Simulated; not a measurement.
# What PBE and CCSD(T) cost for BSiH3Cl

BSiH3Cl has 6 atoms, and is taken here with a charge of −1 and with spin multiplicity 1. A run at the CCSD(T)/def2-TZVPPD level (187 basis functions) finished in 30 s, on 2 threads of an Arm Neoverse V2. Every run below took under a minute.

Neighbour distances: B–Si 1.80 Å, Cl–H 1.29 Å, Si–H 1.73 Å, B–H 1.20 to 1.32 Å. No bond of normal length joins BSiH2 and HCl, which come within 3.50 Å. Single points, computed with an electronic-structure code. Settings: def2-TZVPPD (187 functions). Hardware for each run: 2 threads of an Arm Neoverse V2.

| Method | Energy (hartree) | Correlation energy (hartree) | HOMO–LUMO gap (eV) | Wall time | Notes |
| --- | --- | --- | --- | --- | --- |
| PBE-D4 | −775.95312 | – | – | 2.1 s |  |
| r²SCAN-D4 | −776.24939 | – | – | 4.2 s |  |
| B3LYP-D4 | −776.37921 | – | – | 3.2 s |  |
| PBE0-D4 | −776.01672 | – | 2.79 | 2.9 s |  |
| ωB97M-V | −776.25967 | – | – | 9.0 s |  |
| CCSD(T) | −775.32212 | −0.52049 | – | 30 s | 11 frozen orbitals |

On like hardware and at like settings, r²SCAN-D4 took about 2.0 times as long as PBE-D4, ωB97M-V about 4.4 times and CCSD(T) about 15 times.

The CCSD(T) run was launched with `dft run in.yaml --threads 2 --pin off --events-out ev --progress --plain --max-ram 4352MiB`.

Each time is the wall time of a single run on a shared host, where other jobs can slow it. The times of the program are those of a development build of December 2026. Unless noted, its times include a search for a lower state from other starts. Results belong to these settings; their convergence is not shown here.
